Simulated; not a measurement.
# What PBE and CCSD(T) cost for C2H5OSi

C2H5OSi has 9 atoms, and is taken here with a charge of +1 and with spin multiplicity 1. A run at the CCSD(T)/def2-TZVPP level (205 basis functions) took 66 s, on 2 threads of an Arm Neoverse V1.

Neighbour distances include: Si–C 1.99 Å, C–O 1.12 Å, C–C 1.39 Å, Si–H 1.47 Å. Single points, computed with an electronic-structure code. Settings: def2-TZVPP (205 functions). Hardware for each run: 2 threads of an Arm Neoverse V1.

| Method | Energy (hartree) | Correlation energy (hartree) | HOMO–LUMO gap (eV) | Wall time | Notes |
| --- | --- | --- | --- | --- | --- |
| PBE-D4 | −443.37544 | – | – | 2.0 s |  |
| r²SCAN-D4 | −443.59478 | – | – | 4.3 s |  |
| B3LYP-D4 | −443.73865 | – | – | 2.5 s |  |
| PBE0-D4 | −443.40729 | – | 7.66 | 2.7 s |  |
| ωB97M-V | −443.62209 | – | – | 9.0 s |  |
| CCSD(T) | −442.95761 | −0.71206 | – | 66 s | 8 frozen orbitals |

At the same numerical settings on the same kind of machine, r²SCAN-D4 took about 2.2 times as long as PBE-D4, ωB97M-V about 4.5 times and CCSD(T) about 33 times.

The CCSD(T) run was launched with `dft run in.yaml --threads 2 --pin off --events-out ev --progress --plain --max-ram 4352MiB`.

Each time is the wall time of a single run on a host shared with other jobs, which makes it rough. The program was a development build of December 2026, and later builds may differ in speed. Unless noted, its times include a search for a lower state from other starts. The results hold for the settings shown, and need not be converged.
